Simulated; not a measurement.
# How long does r²SCAN take for Cd4Te4?

The system is a slab of composition Cd4Te4. A relaxation of the atoms at the r²SCAN level (8 atoms, 6×6×1 k mesh) finished in 31 min, on 2 threads of an AMD EPYC (Zen 3).

Starting cell: 8 atoms, edges of 4.680, 6.619 and 21.020 Å, angles of 90°. Relaxation of the atoms, run with an electronic-structure code. Further output: fields on a grid. Settings: plane waves to 420 eV with PAW (an earlier set); a 6×4×1 k mesh; no spin polarisation. PBE took 3.3 min on 2 threads of an AMD EPYC 7R13 (Zen 3). Result: gap 1.38 eV.

Another structure of this composition, at the start: 8 atoms, edges of 4.632, 4.632 and 27.348 Å, angles of 90°, 90° and 60°. Relaxation of the atoms, computed with an electronic-structure code. Further output: fields on a grid. Settings: plane waves to 500 eV with PAW; a 6×6×1 k mesh; no spin polarisation. r²SCAN took 31 min on 2 threads of an AMD EPYC (Zen 3). Result: no gap.

The r²SCAN run was launched with `dft run input.yaml --threads 2 --pin off --max-ram 5120MiB --backend cpu --events-out ev --progress --plain --runs-dir out`.

Times are wall-clock times, each measured once on a shared host, where other jobs can slow it. The program was a development build of December 2026, and later builds may differ in speed. Gaps lie between the cell's highest filled and lowest empty level on the k mesh. The results hold for the settings shown, and need not be converged.
